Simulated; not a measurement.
How long does CCSDT(Q) take for Ge2HF?

Ge2HF has 4 atoms, and is taken here with a charge of +1 and with spin multiplicity 4, which need not be its ground state. A run at the CCSDT(Q)/cc-pVDZ level (73 basis functions) finished in 15 s, on one NVIDIA H100 GPU and 2 threads of an AMD EPYC 7R13 (Zen 3). Every run below took under a minute.

Neighbour distances: Ge–Ge 2.39 Å, Ge–F 1.75 Å, Ge–H 1.56 Å. Single points, computed with an electronic-structure code. Settings: cc-pVDZ (73 functions); unrestricted.

Method    Energy (hartree)  Correlation energy (hartree)  Wall time  Hardware                                            Notes
LDA       −4247.04671       –                             1.9 s      1 thread, AMD EPYC 7R13 (Zen 3)
PBE       −4253.29785       –                             3.8 s      1 thread, AMD EPYC 7R13 (Zen 3)
r²SCAN    −4253.95068       –                             6.0 s      1 thread, AMD EPYC 7R13 (Zen 3)                     also forces
HF        −4250.36455       –                             10 s       1 thread, AMD EPYC 7R13 (Zen 3)
B3LYP     −4254.10063       –                             3.6 s      1 thread, AMD EPYC 7R13 (Zen 3)
PBE0      −4253.39425       –                             4.4 s      1 thread, AMD EPYC 7R13 (Zen 3)                     also forces
ωB97M-V   −4253.75446       –                             17 s       1 thread, AMD EPYC 7R13 (Zen 3)                     also forces
B2PLYP    −4253.10859       –                             5.5 s      1 thread, AMD EPYC 7R13 (Zen 3)                     29 frozen orbitals
RPA@PBE   −4250.83155       −0.53614                      6.5 s      1 thread, AMD EPYC 7R13 (Zen 3)                     29 frozen orbitals
CCSD(T)   −4250.70605       −0.34150                      29 s       1 thread, AMD EPYC 7R13 (Zen 3)                     29 frozen orbitals; also forces
CCSDT(Q)  −4250.70894       −0.34438                      15 s       1 × NVIDIA H100 + 2 threads, AMD EPYC 7R13 (Zen 3)  29 frozen orbitals

No ratio to PBE is drawn for the higher levels, because of different hardware or settings or searches for a lower state. CCSDT(Q) lies 2.89 millihartree below CCSD(T).

The CCSDT(Q) run was launched with:
    dft run in.yaml --threads 2 --pin off --events-out ev --progress --plain --max-ram 24576MiB --backend cuda --devices 0, --max-vram 18GiB

Times are wall-clock times, each measured once on a shared host, where other jobs can slow it. Other jobs may have used the GPU too. The program was a development build of December 2026, and later builds may differ in speed. Unless noted, its times include a search for a lower state from other starts. The results hold for the settings shown, and need not be converged.
